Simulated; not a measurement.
The cost of calculations on C16H32OS

C16H32OS (SMILES CCCCCCCCCCCCCCSC(C)=O) has 50 atoms, and is taken here as neutral and with spin multiplicity 1. A run at the RPA@PBE/def2-SVP level (416 basis functions) finished in 13 s, on one NVIDIA H100 GPU and 2 threads of an AMD EPYC 7R13 (Zen 3), building on an earlier run.

Neighbour distances: C–S 1.80 to 1.84 Å, C–O 1.22 Å, C–C 1.52 to 1.54 Å, C–H 1.11 Å. Single points, run with an electronic-structure code. Settings: no search from other starts. Each one ran with one NVIDIA H100 GPU and 2 threads of an AMD EPYC 7R13 (Zen 3).

Method     Basis                       Energy (hartree)  Correlation energy (hartree)  HOMO–LUMO gap (eV)  Dipole (D)  Wall time  Notes
BLYP-D4    def2-TZVP (756 functions)   −1102.37894       –                             4.38                –           7.5 s      density fitting; started from an earlier run
PBE-D4     def2-TZVP (756 functions)   −1101.58904       –                             4.38                –           11 s       density fitting; started from an earlier run
r²SCAN-D4  def2-TZVP (756 functions)   −1102.23590       –                             4.85                1.52        14 s       density fitting; started from an earlier run; also forces
HF         6-31G (230 functions)       −1096.56878       –                             13.76               –           9.0 s
B3LYP-D4   6-31G (230 functions)       −1102.27975       –                             6.26                –           6.5 s
LC-ωPBE    def2-TZVP (756 functions)   −1102.13527       –                             11.65               –           13 s       density fitting; started from an earlier run
ωB97X-V    def2-TZVP (756 functions)   −1102.43773       –                             11.25               –           15 s       density fitting; started from an earlier run
B2GP-PLYP  def2-mTZVP (446 functions)  −1101.37385       –                             –                   –           16 s       22 frozen orbitals; unrestricted; density fitting
MP2        def2-SVP (416 functions)    −1098.90245       −2.60315                      –                   –           6.5 s      22 frozen orbitals; started from an earlier run
RPA@PBE    def2-SVP (416 functions)    −1100.46201       −4.29938                      –                   –           13 s       22 frozen orbitals; started from an earlier run

No ratio to PBE-D4/def2-TZVP is drawn for the higher levels, because of different settings or a start from an earlier run. A busy host probably lengthened the run of HF/6-31G.

The RPA@PBE/def2-SVP run was launched with:
    dft run in.yaml --threads 2 --pin off --events-out ev --progress --plain --max-ram 32768MiB --backend cuda --devices 0, --max-vram 18GiB

Times are wall-clock times, each measured once on a shared host, where other jobs can slow it. Other jobs may have used the GPU too. The program was a development build of December 2026, and later builds may differ in speed. Results belong to these settings; their convergence is not shown here.
